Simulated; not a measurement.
What PBE and HSE06 cost for Ga16N16F

The system is a supercell of composition Ga16N16F. A run at the HSE06 level (33 atoms, 1×1×1 shifted k mesh) took 2.0 min, on 8 threads of an Arm Neoverse V2.

Cell: 33 atoms, edges of 6.437, 6.437 and 10.487 Å, angles of 90°, 90° and 120°, 11.40 Å³ per atom. Single points with forces, run with an electronic-structure code. Settings: spin-polarised; total moment held. Each one ran with 8 threads of an Arm Neoverse V2.

Method  Basis                         k mesh         Gap (eV)  Largest force (eV/Å)  Net moment (μB)  Wall time
LDA     PAW (an earlier set), 420 eV  1×1×1 shifted  1.02      0.275                 1.00             5.2 s
PBE     PAW (an earlier set), 420 eV  2×2×2 shifted  1.25      0.229                 1.00             19 s
r²SCAN  PAW (an earlier set), 500 eV  1×1×1 shifted  2.17      0.363                 1.00             11 s
HSE06   PAW (an earlier set), 420 eV  1×1×1 shifted  3.37      0.412                 1.00             2.0 min

No ratio to PBE is drawn for r²SCAN or HSE06, since the runs differ in settings. The gap is 2.35 eV wider with HSE06 than with LDA. At one k point in this cell, the results of HSE06 may be off.

The HSE06 run was launched with:
    dft run input.yaml --threads 8 --pin off --max-ram 19783MiB --backend cpu --events-out ev --progress --plain --runs-dir out

Times are wall-clock times, each measured once on a shared host, where other jobs can slow it. The times of the program are those of a development build of December 2026. With spin, its times can include a search for a lower state. Gaps lie between the cell's highest filled and lowest empty level on the k mesh. The 1×1×1 mesh is coarse, and a denser one would cost more. The results hold for the settings shown, and need not be converged.
